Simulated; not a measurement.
# The cost of calculations on C36H26

C36H26 has 62 atoms, and is taken here with a charge of −1 and with spin multiplicity 2. A run at the PBE0-D4/def2-SVP level (634 basis functions) needed 9.0 s, on one NVIDIA H100 GPU and 2 threads of an AMD EPYC 7R13 (Zen 3).

Neighbour distances: C–C 1.40 to 1.48 Å, C–H 1.10 Å. Single points, computed with an electronic-structure code. Settings: def2-SVP (634 functions); unrestricted; no search from other starts; density fitting. Hardware for each run: one NVIDIA H100 GPU and 2 threads of an AMD EPYC 7R13 (Zen 3).
- PBE-D4 (started from an earlier run): 6.5 s; energy −1384.90553 hartree
- PBE0-D4: 9.0 s; energy −1385.02098 hartree

No ratio is drawn from the two times, since the runs differ in settings. The highest filled level lies above zero in at least one run, where the extra charge is then held only by the finite basis.

The PBE0-D4 run was launched with `dft run in.yaml --threads 2 --pin off --events-out ev --progress --plain --max-ram 32768MiB --backend cuda --devices 0, --max-vram 18GiB`.

Each time is the wall time of a single run on a shared host, where other jobs can slow it. Other jobs may have used the GPU too. The times of the program are those of a development build of December 2026. Results belong to these settings; their convergence is not shown here.
